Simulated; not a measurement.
CH6B2Si at 6 levels of theory: results, times and hardware

CH6B2Si has 10 atoms, and is taken here as neutral and with spin multiplicity 1. A run at the CCSD(T)/def2-TZVPP level (219 basis functions) took 60 s, on 2 threads of an Intel Xeon Platinum 8223CL. Every run below took under five minutes.

Neighbour distances include: Si–C 1.94 Å, B–Si 2.21 Å, B–C 1.44 to 1.62 Å, B–B 1.76 Å. Single points, computed with an electronic-structure code. Settings: def2-TZVPP (219 functions). Each one ran with 2 threads of an Intel Xeon Platinum 8223CL.

Method     Energy (hartree)  Correlation energy (hartree)  HOMO–LUMO gap (eV)  Wall time  Notes
PBE-D4     −380.58336        –                             –                   2.5 s
r²SCAN-D4  −380.78202        –                             –                   4.1 s
B3LYP-D4   −380.91134        –                             –                   3.4 s
PBE0-D4    −380.62930        –                             4.61                3.4 s
ωB97M-V    −380.78922        –                             –                   9.0 s
CCSD(T)    −380.18345        −0.58685                      –                   60 s       8 frozen orbitals

At the same numerical settings on the same kind of machine, r²SCAN-D4 took about 1.6 times as long as PBE-D4, ωB97M-V about 3.6 times and CCSD(T) about 24 times.

The CCSD(T) run was launched with:
    dft run in.yaml --threads 2 --pin off --events-out ev --progress --plain --max-ram 4352MiB

Each time is the wall time of a single run on a shared host, where other jobs can slow it. The times of the program are those of a development build of December 2026. Unless noted, its times include a search for a lower state from other starts. The results hold for the settings shown, and need not be converged.
